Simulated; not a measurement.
# The cost of calculations on Cd49S48

The system is a supercell of composition Cd49S48. A run at the HSE06 level (97 atoms, 1×1×1 shifted k mesh) took 2.6 min, on one NVIDIA GB300 GPU and 8 threads of an Arm Neoverse V2.

Cell: 97 atoms, edges of 12.371, 14.284 and 13.421 Å, angles of 90°, 24.45 Å³ per atom. Single points with forces, populations and analysis of states, run with an electronic-structure code. Settings: a 1×1×1 shifted k mesh; no spin polarisation; symmetry off.

| Method | Basis | Gap (eV) | Largest force (eV/Å) | Wall time | Hardware |
| --- | --- | --- | --- | --- | --- |
| PBE | PAW, 420 eV | 0.69 | 0.118 | 15 s | 1 × NVIDIA H100 + 4 threads, AMD EPYC 7R13 (Zen 3) |
| r²SCAN | PAW, 500 eV | 0.80 | 0.169 | 14 s | 1 × NVIDIA GB300 + 8 threads, Arm Neoverse V2 |
| HSE06 | PAW, 420 eV | 1.08 | 0.189 | 2.6 min | 1 × NVIDIA GB300 + 8 threads, Arm Neoverse V2 |

No ratio to PBE is drawn for r²SCAN or HSE06, since the runs differ in hardware or settings. The gap is 0.39 eV wider with HSE06 than with PBE.

The HSE06 run was launched with `dft run in.yaml --threads 8 --pin off --max-ram 118750MiB --runs-dir r --events-out ev --progress --plain --backend cuda --devices 0,`.

Times are wall-clock times, each measured once on a host shared with other jobs, which makes it rough. Other jobs may have used the GPU too. The times of the program are those of a development build of December 2026. Gaps lie between the cell's highest filled and lowest empty level on the k mesh. Results belong to these settings; their convergence is not shown here.
